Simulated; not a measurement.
# How long does r²SCAN take for Fe2S3?

The system is a crystal of composition Fe2S3. A run at the r²SCAN level (5 atoms, 8×8×10 k mesh) needed 46 s, on 1 thread of an Arm Neoverse V1.

Starting cell: 5 atoms, space group Cmmm, edges of 4.645, 4.645 and 3.357 Å, angles of 90°, 90° and 112.5°, 13.38 Å³ per atom. Relaxation of cell and atoms, computed with an electronic-structure code. Further output: fields on a grid. Settings: plane waves to 420 eV with PAW; an 8×8×10 k mesh; no spin polarisation. PBE took 98 s on 1 thread of an Arm Neoverse V1. Result: relaxed volume 13.47 Å³/atom, no gap.

Another cell: 5 atoms, space group Cmmm, edges of 4.688, 4.688 and 3.307 Å, angles of 90°, 90° and 112.1°, 13.47 Å³ per atom. Single point with forces and stress, run with an electronic-structure code. Settings: plane waves to 500 eV with PAW; an 8×8×10 k mesh; no spin polarisation. r²SCAN took 46 s on 1 thread of an Arm Neoverse V1. Result: no gap, pressure −1.6 GPa, largest force 0.190 eV/Å.

The r²SCAN run was launched with `dft run input.yaml --threads 1 --pin off --max-ram 2560MiB --backend cpu --events-out ev --progress --plain --runs-dir out`.

Each time is the wall time of a single run on a shared host, where other jobs can slow it. The program was a development build of December 2026, and later builds may differ in speed. The results hold for the settings shown, and need not be converged.
